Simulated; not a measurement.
Timings for GeSiH4F: PBE, CCSD(T) and more

GeSiH4F has 7 atoms, and is taken here with a charge of +1 and with spin multiplicity 1. A run at the CCSD(T)/def2-TZVPP level (177 basis functions) took 87 s, on 2 threads of an Arm Neoverse N1. Every run below took under five minutes.

Neighbour distances: Ge–Si 2.33 Å, Ge–H 1.53 to 1.88 Å, Si–H 1.68 Å, F–H 0.94 Å. No bond of normal length joins HF and GeSiH3, which come within 2.14 Å. Single points, run with an electronic-structure code. Settings: def2-TZVPP (177 functions). Each run used 2 threads of an Arm Neoverse N1.

Method     Energy (hartree)  Correlation energy (hartree)  HOMO–LUMO gap (eV)  Wall time  Notes
PBE-D4     −2467.90160       –                             –                   3.3 s
r²SCAN-D4  −2468.37458       –                             –                   7.0 s
B3LYP-D4   −2468.53580       –                             –                   4.7 s
PBE0-D4    −2467.97796       –                             5.01                4.5 s
ωB97M-V    −2468.28800       –                             –                   16 s
CCSD(T)    −2466.45950       −0.66473                      –                   87 s       15 frozen orbitals

At the same numerical settings on the same kind of machine, r²SCAN-D4 took about 2.2 times as long as PBE-D4, ωB97M-V about 4.9 times and CCSD(T) about 27 times.

The CCSD(T) run was launched with:
    dft run in.yaml --threads 2 --pin off --events-out ev --progress --plain --max-ram 4352MiB

Times are wall-clock times, each measured once on a shared host, where other jobs can slow it. The times of the program are those of a development build of December 2026. Unless noted, its times include a search for a lower state from other starts. Results belong to these settings; their convergence is not shown here.
